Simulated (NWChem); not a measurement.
Timings for C2H6BN: HF and PBE0

C2H6BN (SMILES [BH2-]C=NC) has 10 atoms, and is taken here with a charge of −1 and with spin multiplicity 2. A run at the PBE0/def2-SVP level (86 basis functions) needed 96 s in NWChem, on 1 thread of an Intel Xeon Platinum 8488C (Sapphire Rapids). Every run below took under five minutes.

Neighbour distances: C–N 1.33 to 1.42 Å, B–C 1.49 Å, C–H 1.11 to 1.12 Å, B–H 1.19 to 1.21 Å. Single points with forces, computed with NWChem 7.3.0. Settings: unrestricted. Hardware for each run: 1 thread of an Intel Xeon Platinum 8488C (Sapphire Rapids).

Method  Basis                    Energy (hartree)  Wall time
HF      def2-SVP (86 functions)  −158.18022        20 s
PBE0    def2-SVP (86 functions)  −159.06489        96 s
PBE0    6-31G (48 functions)     −159.12526        49 s

No ratio to HF/def2-SVP is drawn for PBE0/def2-SVP or PBE0/6-31G, since the runs differ in settings.

The PBE0/def2-SVP run was launched with:
    nwchem job.nw > job.out

Each time is the wall time of a single run on a host shared with other jobs, which makes it rough. Results belong to these settings; their convergence is not shown here.
